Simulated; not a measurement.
# Timings for C5H4Cl2O: HF and r²SCAN

C5H4Cl2O (SMILES O=C1CC2(Cl)C(Cl)C12) has 12 atoms, and is taken here as neutral and with spin multiplicity 1. A run at the r²SCAN-D4/def2-SVP level (140 basis functions) needed 0.95 s, on 4 threads of an Intel Xeon 6975P-C (Granite Rapids). Every run below took under ten seconds.

Neighbour distances: C–Cl 1.73 to 1.76 Å, C–O 1.19 Å, C–C 1.48 to 1.53 Å, C–H 1.08 to 1.09 Å. Single points, run with an electronic-structure code. Hardware for each run: 4 threads of an Intel Xeon 6975P-C (Granite Rapids).
- r²SCAN-D4 (def2-SVP, 140 functions; no search from other starts): 0.95 s; energy −1187.80538 hartree
- HF (STO-3G, 52 functions): 0.16 s; energy −1172.27806 hartree

No ratio is drawn from the two times, since the runs differ in settings.

The r²SCAN-D4/def2-SVP run was launched with `dft run input.yaml --threads 4 --pin off --max-ram 7830MiB --events-out events.jsonl --progress --plain --runs-dir runs`.

Each time is the wall time of a single run on a host shared with other jobs, which makes it rough. The program was a development build of December 2026, and later builds may differ in speed. Unless noted, its times include a search for a lower state from other starts. The results hold for the settings shown, and need not be converged.
